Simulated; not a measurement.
# How long does r²SCAN take for C2H7LiO2Sn?

C2H7LiO2Sn has 13 atoms, and is taken here as neutral and with spin multiplicity 1. A run at the r²SCAN-D4/def2-SVP level (126 basis functions) needed 5.7 s, on 2 threads of an Intel Xeon at 2.5 GHz (Skylake/Cascade Lake). Every run below took under ten seconds.

Neighbour distances include: Sn–O 2.00 to 2.07 Å, Li–Sn 2.97 Å, C–O 1.40 Å, C–C 1.52 Å. Single points, computed with an electronic-structure code. Hardware for each run: 2 threads of an Intel Xeon at 2.5 GHz (Skylake/Cascade Lake).
- r²SCAN-D4 (def2-SVP, 126 functions; no search from other starts; core potential): 5.7 s; energy −452.46237 hartree
- HF (STO-3G, 59 functions): 2.4 s; energy −6197.20560 hartree

No ratio is drawn from the two times, since the runs differ in settings.

The r²SCAN-D4/def2-SVP run was launched with `dft run input.yaml --threads 2 --pin off --max-ram 4350MiB --events-out events.jsonl --progress --plain --runs-dir runs`.

Each time is the wall time of a single run on a shared host, where other jobs can slow it. The times of the program are those of a development build of December 2026. Unless noted, its times include a search for a lower state from other starts. Results belong to these settings; their convergence is not shown here.
